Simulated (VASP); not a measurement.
# The cost of calculations on CaH4O2Cl2

The system is a periodic cell of composition CaH4O2Cl2. A run at the r²SCAN level (36 atoms, 4×3×2 k mesh) finished in 7.8 min in VASP, on one NVIDIA H100 GPU and 4 MPI ranks on an AMD EPYC 7R13 (Zen 3).

Cell: 36 atoms, space group Pbcn, edges of 5.899, 7.601 and 12.126 Å, angles of 90°, 15.10 Å³ per atom. Single points with forces, stress and field gradients, computed with VASP 6.6.1. Settings: a 4×3×2 k mesh; no spin polarisation.

| Method | Basis | Gap (eV) | Pressure (GPa) | Largest force (eV/Å) | Wall time | Hardware |
| --- | --- | --- | --- | --- | --- | --- |
| LDA | PAW (Ca_sv, Cl, H, O), 520 eV | 4.90 | −2.8 | 0.678 | 13 min | 1 MPI rank, Intel Xeon 6975P-C (Granite Rapids) |
| r²SCAN | PAW (Ca_sv, Cl, H, O), 580 eV | 5.88 | −1.5 | 0.418 | 7.8 min | 1 × NVIDIA H100 + 4 MPI ranks, AMD EPYC 7R13 (Zen 3) |

No ratio is drawn from the two times, since the runs differ in hardware and settings. The time of r²SCAN includes a first step with PBE, which took 3.8 min. A busy host probably lengthened the run of r²SCAN.

Each step of the r²SCAN run was launched with `mpirun -np 4 vasp_std > vasp.out`.

Each time is the wall time of a single run on a shared host, where other jobs can slow it. Other jobs may have used the GPU too. Gaps are read on the k mesh, which can miss the band edges. Results belong to these settings; their convergence is not shown here.
